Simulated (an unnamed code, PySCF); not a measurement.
How long does CCSD(T) take for C7H9N?

C7H9N (SMILES NCc1ccccc1) has 17 atoms, and is taken here as neutral and with spin multiplicity 1. A run at the CCSD(T)/def2-TZVPP level (374 basis functions) finished in 23 s in the unnamed code, on one NVIDIA H100 GPU and 2 threads of an AMD EPYC 7R13 (Zen 3).

Neighbour distances: C–N 1.46 Å, C–C 1.39 to 1.51 Å, N–H 1.01 Å, C–H 1.08 to 1.09 Å. Single points, run with the unnamed code. Each run used one NVIDIA H100 GPU and 2 threads of an AMD EPYC 7R13 (Zen 3).

Method     Basis                       Energy (hartree)  Correlation energy (hartree)  HOMO–LUMO gap (eV)  Dipole (D)  Wall time  Notes
LDA        def2-TZVPP (374 functions)  −324.06280        –                             4.12                –           7.0 s
BLYP-D4    def2-TZVPP (374 functions)  −326.92183        –                             4.26                –           4.0 s
B97M-V     def2-TZVPP (374 functions)  −327.04046        –                             4.87                –           9.5 s
r²SCAN-D4  def2-TZVPP (374 functions)  −326.84321        –                             4.69                1.11        5.5 s      also forces
HSE06-D4   def2-TZVPP (374 functions)  −326.63315        –                             5.70                –           5.5 s
PBE0-D4    def2-TZVPP (374 functions)  −326.65281        –                             6.48                –           4.2 s
ωB97X-V    def2-TZVPP (374 functions)  −326.93649        –                             10.84               –           7.0 s
PBE-QIDH   def2-TZVPP (374 functions)  −326.58725        –                             –                   –           11 s       8 frozen orbitals
MP2        def2-QZVPP (726 functions)  −326.31584        −1.41874                      –                   –           9.0 s      8 frozen orbitals
RPA@PBE    def2-TZVPP (374 functions)  −326.94006        −2.12593                      –                   –           7.5 s      8 frozen orbitals
CCSD(T)    def2-TZVPP (374 functions)  −326.32080        −1.43784                      –                   –           23 s       8 frozen orbitals

No ratio to LDA/def2-TZVPP is drawn for the higher levels, because of different settings or a GPU on a shared host.

Neighbour distances: C–N 1.46 Å, C–C 1.39 to 1.51 Å, N–H 1.01 Å, C–H 1.08 to 1.09 Å. NMR calculations, run with PySCF 2.14.0 (with in-house routines). Settings: pcSseg-2 (414 functions); density fitting. Hardware for each run: 2 threads of an Intel Xeon at 2.7 GHz.

Method  Mean C shielding (ppm)  Mean H shielding (ppm)  HOMO–LUMO gap (eV)
KT3     64.4                    26.59                   4.42
B97-2   59.2                    26.48                   6.17

With matching settings and hardware, B97-2 took about as long as KT3.

The CCSD(T)/def2-TZVPP run was launched with:
    dft run in.yaml --threads 2 --pin off --events-out ev --progress --plain --max-ram 32768MiB --backend cuda --devices 0, --max-vram 18GiB

Each time is the wall time of a single run on a host shared with other jobs, which makes it rough. Other jobs may have used the GPU too. The times of the unnamed code are those of a development build of December 2026. Unless noted, its times include a search for a lower state from other starts. The results hold for the settings shown, and need not be converged.
